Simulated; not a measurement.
# CH3LiN: results and run times by method

CH3LiN has 6 atoms, and is taken here as neutral and with spin multiplicity 2. A run at the CCSD(T)/def2-TZVP level (94 basis functions) needed 18 s, on 1 thread of an Arm Neoverse V1. Every run below took under a minute.

Neighbour distances include: C–N 1.36 Å, Li–N 1.81 Å, Li–C 2.09 Å, N–H 1.02 Å. Single points, computed with an electronic-structure code. Settings: unrestricted. Each run used 1 thread of an Arm Neoverse V1.
- PBE0 (def2-TZVPD, 118 functions; also forces): 5.1 s; energy −102.04258 hartree, dipole 3.72 D
- CCSD(T) (def2-TZVP, 94 functions; 2 frozen orbitals): 18 s; energy −101.94838 hartree, correlation energy −0.44790 hartree

No ratio is drawn from the two times, since the runs differ in settings.

Another geometry was used too. Neighbour distances include: C–N 1.40 Å, Li–N 1.81 Å, Li–C 2.07 Å, N–H 1.02 Å. Single point, computed with an electronic-structure code. Settings: def2-SVP (52 functions); unrestricted; no search from other starts. r²SCAN-D4 took 2.3 s on 1 thread of an Arm Neoverse V1. Result: energy −101.99434 hartree.

The CCSD(T)/def2-TZVP run was launched with `dft run input.yaml --threads 1 --pin off --max-ram 2610MiB --events-out events.jsonl --progress --plain --runs-dir runs`.

Each time is the wall time of a single run on a shared host, where other jobs can slow it. The program was a development build of December 2026, and later builds may differ in speed. Unless noted, its times include a search for a lower state from other starts. Results belong to these settings; their convergence is not shown here.
